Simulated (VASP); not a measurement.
# KSnF6: results and run times by method

The system is a crystal of composition KSnF6. A run at the r²SCAN level (8 atoms, 4×4×4 k mesh) took 4.4 min in VASP, with 1 MPI rank on an AMD EPYC (Zen 5).

Starting cell: 8 atoms, space group R-3m, edges of 5.046 Å, angles of 98°, 15.55 Å³ per atom. Relaxation of cell and atoms, computed with VASP 6.6.1. Settings: plane waves to 600 eV with PAW (F, K_sv, Sn_d); a 4×4×4 k mesh; no spin polarisation. PBE took 32 min with 1 MPI rank on an AMD EPYC (Zen 5). Result: relaxed volume 16.81 Å³/atom, no gap.

Another cell: 8 atoms, space group R-3m, edges of 5.005 Å, angles of 96.4°, 15.35 Å³ per atom. Single point with forces and stress, computed with VASP 6.6.1. Settings: plane waves to 660 eV with PAW (F, K_sv, Sn_d); a 4×4×4 k mesh; no spin polarisation. r²SCAN took 4.4 min with 1 MPI rank on an AMD EPYC (Zen 5). Result: no gap, pressure 0.5 GPa, largest force 0.171 eV/Å.

The time of r²SCAN includes a first step with PBE, which took 62 s.

Each step of the r²SCAN run was launched with `mpirun -np 1 vasp_std > vasp.out`.

Times are wall-clock times, each measured once on a host shared with other jobs, which makes it rough. The results hold for the settings shown, and need not be converged.
